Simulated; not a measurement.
# How long does CCSD(T) take for Nb4B4?

Nb4B4 has 8 atoms, and is taken here as neutral and with spin multiplicity 1. A run at the CCSD(T)/def2-SVP level (180 basis functions) took 2.3 min, on 4 threads of an AMD EPYC 9R45 (Zen 5), building on an earlier run. Every run below took under five minutes.

Neighbour distances: Nb–Nb 2.22 to 3.91 Å, Nb–B 2.10 to 2.63 Å, B–B 1.56 to 1.84 Å. Single points, computed with an electronic-structure code. Settings: no search from other starts; core potential; started from an earlier run. Each run used 4 threads of an AMD EPYC 9R45 (Zen 5).
- PBE-D4 (def2-TZVP, 284 functions; also forces): 3.1 s; energy −327.18049 hartree, HOMO–LUMO gap 0.61 eV, dipole 5.72 D
- r²SCAN-D4 (def2-TZVP, 284 functions): 5.5 s; energy −327.23661 hartree, HOMO–LUMO gap 0.70 eV
- BHLYP-D4 (def2-TZVP, 284 functions): 5.5 s; energy −326.56317 hartree, HOMO–LUMO gap 2.85 eV
- PBE0-D4 (def2-TZVP, 284 functions): 5.5 s; energy −326.98004 hartree, HOMO–LUMO gap 1.78 eV
- B2PLYP (def2-TZVP, 284 functions; 4 frozen orbitals): 8.5 s; energy −326.74651 hartree
- CCSD(T) (def2-SVP, 180 functions; 4 frozen orbitals): 2.3 min; energy −325.49560 hartree, correlation energy −1.90948 hartree

No ratio to PBE-D4/def2-TZVP is drawn for the higher levels, since the runs differ in settings. The T1 diagnostic reaches 0.071, so coupled cluster is less dependable here than usual.

The CCSD(T)/def2-SVP run was launched with `dft run in.yaml --threads 4 --pin off --events-out ev --progress --plain --max-ram 4787MiB`.

Each time is the wall time of a single run on a shared host, where other jobs can slow it. The times of the program are those of a development build of December 2026. Results belong to these settings; their convergence is not shown here.
